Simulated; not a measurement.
# The cost of calculations on InAlNH4F

InAlNH4F has 8 atoms, and is taken here as neutral and with spin multiplicity 1. A run at the r²SCAN-D4/def2-SVP level (92 basis functions) needed 1.5 s, on 1 thread of an Intel Xeon 6975P-C (Granite Rapids).

Neighbour distances include: Al–F 1.67 Å, Al–N 1.77 Å, In–H 2.02 Å, Al–H 1.51 Å. No bond of normal length joins AlNH3F and InH, which come within 3.05 Å. Single points, run with an electronic-structure code. Hardware for each run: 1 thread of an Intel Xeon 6975P-C (Granite Rapids).

| Method | Basis | Energy (hartree) | HOMO–LUMO gap (eV) | Wall time | Notes |
| --- | --- | --- | --- | --- | --- |
| r²SCAN-D4 | def2-SVP (92 functions) | −589.40359 | 2.46 | 1.5 s | no search from other starts; core potential |
| HF | STO-3G (50 functions) | −6075.95382 | – | 0.44 s |  |

No cost ratio is given, since the runs differ in settings.

The r²SCAN-D4/def2-SVP run was launched with `dft run input.yaml --threads 1 --pin off --max-ram 2610MiB --events-out events.jsonl --progress --plain --runs-dir runs`.

Times are wall-clock times, each measured once on a shared host, where other jobs can slow it. The program was a development build of December 2026, and later builds may differ in speed. Unless noted, its times include a search for a lower state from other starts. Results belong to these settings; their convergence is not shown here.
